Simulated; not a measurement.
# The cost of calculations on CH4AlBCl

CH4AlBCl has 8 atoms, and is taken here with a charge of +1 and with spin multiplicity 3, which need not be its ground state. A run at the PBE0/def2-TZVPD level (199 basis functions) needed 17 s, on 2 threads of an Intel Xeon Platinum 8259CL (Cascade Lake). Every run below took under a minute.

Neighbour distances include: Al–Cl 2.34 Å, B–Cl 1.90 Å, Al–C 1.94 Å, Al–B 2.51 Å. Single point, run with an electronic-structure code. Settings: def2-TZVPD (199 functions); unrestricted. PBE0 took 17 s on 2 threads of an Intel Xeon Platinum 8259CL (Cascade Lake). Result: energy −767.26555 hartree.

Another geometry was used too. Neighbour distances include: Al–Cl 2.22 Å, B–Cl 1.74 Å, Al–C 1.99 Å, Al–B 2.54 Å. Single point, computed with an electronic-structure code. Settings: def2-SVP (84 functions); unrestricted; no search from other starts. r²SCAN-D4 took 3.3 s on 2 threads of an Intel Xeon Platinum 8259CL (Cascade Lake). Result: energy −767.21020 hartree.

The PBE0/def2-TZVPD run was launched with `dft run input.yaml --threads 2 --pin off --max-ram 4350MiB --events-out events.jsonl --progress --plain --runs-dir runs`.

Times are wall-clock times, each measured once on a host shared with other jobs, which makes it rough. The times of the program are those of a development build of December 2026. Unless noted, its times include a search for a lower state from other starts. The results hold for the settings shown, and need not be converged.
